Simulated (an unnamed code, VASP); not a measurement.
# Hf7NO16 at 3 levels of theory: results, times and hardware

The system is a supercell of composition Hf7NO16 with a charge of −1 per cell. A run at the HSE06 level (24 atoms, 1×1×1 shifted k mesh) needed 11 s in the unnamed code, on one NVIDIA H100 GPU and 2 threads of an AMD EPYC 7R13 (Zen 3), building on an earlier run.

Cell: 24 atoms, edges of 7.471, 6.784 and 7.336 Å, angles of 63.8°, 65.7° and 61.7°, 11.83 Å³ per atom. Single points with forces, computed with the unnamed code. Settings: a 1×1×1 shifted k mesh; no spin polarisation. Each run used one NVIDIA H100 GPU and 2 threads of an AMD EPYC 7R13 (Zen 3).

| Method | Basis | Gap (eV) | Largest force (eV/Å) | Wall time | Notes |
| --- | --- | --- | --- | --- | --- |
| PBE | PAW (an earlier set), 550 eV | 1.89 | 0.015 | 2.5 s |  |
| r²SCAN | PAW (an earlier set), 500 eV | 2.21 | 0.533 | 2.5 s |  |
| HSE06 | PAW (an earlier set), 420 eV | 3.41 | 1.681 | 11 s | started from an earlier run; also populations and analysis of states |

No ratio to PBE is drawn for r²SCAN or HSE06, since the runs differ in settings.

The cell is the same as above. Single points with forces and stress, run with VASP 6.6.1. Settings: a 1×1×1 shifted k mesh; no spin polarisation; symmetry off.

| Method | Basis | Largest force (eV/Å) | Hardware | Notes |
| --- | --- | --- | --- | --- |
| PBE | PAW (Hf_pv, N, O), 520 eV | 0.468 | 1 MPI rank, Intel Xeon | also fields on a grid |
| r²SCAN | PAW (Hf_pv, N, O), 580 eV | 0.424 | 1 MPI rank, AMD EPYC (Zen 5) |  |
| HSE06 | PAW (Hf_pv, N, O), 520 eV | 1.161 | 1 MPI rank, Intel Xeon | PRECFOCK = Fast; also fields on a grid |

Each step of the HSE06 (VASP) run was launched with `mpirun -np 1 vasp_std > vasp.out`.

Times are wall-clock times, each measured once on a shared host, where other jobs can slow it. Other jobs may have used the GPU too. The unnamed code was a development build of December 2026, and later builds may differ in speed. Gaps lie between the cell's highest filled and lowest empty level on the k mesh. The 1×1×1 mesh is coarse, and a denser one would cost more. The results hold for the settings shown, and need not be converged.
